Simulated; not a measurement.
# GaAlSiHF2: results and run times by method

GaAlSiHF2 has 6 atoms, and is taken here with a charge of +1 and with spin multiplicity 1. A run at the r²SCAN-D4/def2-SVP level (101 basis functions) took 1.9 s, on 1 thread of an Intel Xeon 6975P-C (Granite Rapids). Every run below took under ten seconds.

Neighbour distances: Ga–F 2.16 Å, Al–Si 2.51 Å, Al–F 1.67 to 1.81 Å, Al–H 1.53 Å. Single points, computed with an electronic-structure code. Hardware for each run: 1 thread of an Intel Xeon 6975P-C (Granite Rapids).

| Method | Basis | Energy (hartree) | HOMO–LUMO gap (eV) | Wall time | Notes |
| --- | --- | --- | --- | --- | --- |
| r²SCAN-D4 | def2-SVP (101 functions) | −2656.13808 | 0.76 | 1.9 s | no search from other starts |
| HF | STO-3G (47 functions) | −2621.93869 | – | 1.9 s |  |

No ratio is drawn from the two times, since the runs differ in settings.

The r²SCAN-D4/def2-SVP run was launched with `dft run input.yaml --threads 1 --pin off --max-ram 2610MiB --events-out events.jsonl --progress --plain --runs-dir runs`.

Times are wall-clock times, each measured once on a host shared with other jobs, which makes it rough. The times of the program are those of a development build of December 2026. Unless noted, its times include a search for a lower state from other starts. The results hold for the settings shown, and need not be converged.
